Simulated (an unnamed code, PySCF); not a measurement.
# The cost of calculations on BiI3

BiI3 has 4 atoms, and is taken here as neutral and with spin multiplicity 1. A run at the CCSD(T)/def2-SVP level (104 basis functions) needed 14 s in the unnamed code, on 4 threads of an Arm Neoverse V1, building on an earlier run.

Neighbour distances: Bi–I 2.85 Å. Single points, run with the unnamed code. Settings: no search from other starts; core potential; started from an earlier run. Each run used 4 threads of an Arm Neoverse V1.

| Method | Basis | Energy (hartree) | Correlation energy (hartree) | HOMO–LUMO gap (eV) | Wall time | Notes |
| --- | --- | --- | --- | --- | --- | --- |
| BLYP-D4 | def2-TZVP (200 functions) | −1107.74240 | – | 2.59 | 2.1 s |  |
| PBE-D4 | def2-TZVP (200 functions) | −1107.91983 | – | 2.68 | 1.9 s |  |
| r²SCAN-D4 | def2-TZVP (200 functions) | −1108.36538 | – | 3.03 | 4.7 s |  |
| B3LYP-D4 | def2-TZVP (200 functions) | −1108.28498 | – | 3.92 | 4.0 s |  |
| HSE06-D4 | def2-TZVP (200 functions) | −1107.95771 | – | 3.62 | 4.1 s |  |
| LC-ωPBE | def2-TZVP (200 functions) | −1108.03095 | – | 8.45 | 2.9 s |  |
| MP2 | def2-TZVP (200 functions) | −1105.59734 | −1.91374 | – | 4.9 s | 16 frozen orbitals |
| RPA@PBE | def2-TZVP (200 functions) | −1105.98160 | −2.35216 | – | 9.0 s | 16 frozen orbitals |
| CCSD(T) | def2-SVP (104 functions) | −1104.14257 | −0.49978 | – | 14 s | 16 frozen orbitals |

No ratio to PBE-D4/def2-TZVP is drawn for the higher levels, because of different settings or a start from an earlier run.

Another geometry was used too. Neighbour distances: Bi–I 2.86 Å. Single points with forces, computed with PySCF 2.14.0. Settings: Bi def2-SVP with ECP60, I def2-SVP with ECP28 (104 functions); density fitting; started from an earlier run. Hardware for each run: 2 threads of an Arm Neoverse V1.

| Method | Energy (hartree) | HOMO–LUMO gap (eV) | Dipole (D) |
| --- | --- | --- | --- |
| r²SCAN | −1108.32316 | 2.87 | 2.84 |
| HF | −1103.64234 | 8.99 | 3.46 |
| TPSSh | −1107.53702 | 3.32 | 2.86 |

No ratio to r²SCAN is drawn for TPSSh, because of a start from an earlier run.

The CCSD(T)/def2-SVP run was launched with `dft run in.yaml --threads 4 --pin off --events-out ev --progress --plain --max-ram 3916MiB`.

Each time is the wall time of a single run on a shared host, where other jobs can slow it. The times of the unnamed code are those of a development build of December 2026. Results belong to these settings; their convergence is not shown here.
